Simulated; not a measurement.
What r²SCAN and CCSD(T) cost for C5H9NOS

C5H9NOS (SMILES CCC(=O)CC(=N)S) has 17 atoms, and is taken here as neutral and with spin multiplicity 1. A run at the CCSD(T)/def2-SVP level (161 basis functions) finished in 51 s, on 2 threads of an Intel Xeon Gold 6455B (Sapphire Rapids). Every run below took under a minute.

Neighbour distances include: C–S 1.79 Å, C–O 1.22 Å, C–N 1.27 Å, C–C 1.51 to 1.53 Å. Single points, computed with an electronic-structure code. Hardware for each run: 2 threads of an Intel Xeon Gold 6455B (Sapphire Rapids).

Method   Basis                       Energy (hartree)  Correlation energy (hartree)  Wall time  Notes
MP2      def2-TZVPP (385 functions)  −722.99009        −1.44209                      17 s       12 frozen orbitals
CCSD(T)  def2-SVP (161 functions)    −722.31877        −1.27876                      51 s       12 frozen orbitals

No ratio is drawn from the two times, since the runs differ in settings.

Another geometry was used too. Neighbour distances include: C–S 1.79 Å, C–O 1.21 Å, C–N 1.25 Å, C–C 1.50 to 1.53 Å. Single point, run with an electronic-structure code. Settings: def2-SVP (161 functions); no search from other starts. r²SCAN-D4 took 2.1 s on 2 threads of an Intel Xeon Gold 6455B (Sapphire Rapids). Result: energy −723.52874 hartree, HOMO–LUMO gap 4.19 eV.

The CCSD(T)/def2-SVP run was launched with:
    dft run input.yaml --threads 2 --pin off --max-ram 5220MiB --events-out events.jsonl --progress --plain --runs-dir runs

Each time is the wall time of a single run on a host shared with other jobs, which makes it rough. The program was a development build of December 2026, and later builds may differ in speed. Unless noted, its times include a search for a lower state from other starts. Results belong to these settings; their convergence is not shown here.
